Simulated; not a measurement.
# SnSiNH7O: results and run times by method

SnSiNH7O (SMILES [NH3+][SiH-](O)=[SnH2]) has 11 atoms, and is taken here as neutral and with spin multiplicity 1. A run at the r²SCAN-D4/def2-SVP level (107 basis functions) needed 2.0 s, on 2 threads of an Arm Neoverse V2. Every run below took under ten seconds.

Neighbour distances include: Sn–Si 2.62 Å, Si–O 1.64 Å, Si–N 2.00 Å, Sn–H 1.82 to 1.90 Å. Single points, computed with an electronic-structure code. Hardware for each run: 2 threads of an Arm Neoverse V2.

| Method | Basis | Energy (hartree) | Wall time | Notes |
| --- | --- | --- | --- | --- |
| r²SCAN-D4 | def2-SVP (107 functions) | −637.78180 | 2.0 s | no search from other starts; core potential |
| HF | STO-3G (53 functions) | −6380.48189 | 0.38 s |  |

No cost ratio is given, since the runs differ in settings.

The r²SCAN-D4/def2-SVP run was launched with `dft run input.yaml --threads 2 --pin off --max-ram 4350MiB --events-out events.jsonl --progress --plain --runs-dir runs`.

Each time is the wall time of a single run on a shared host, where other jobs can slow it. The program was a development build of December 2026, and later builds may differ in speed. Unless noted, its times include a search for a lower state from other starts. The results hold for the settings shown, and need not be converged.
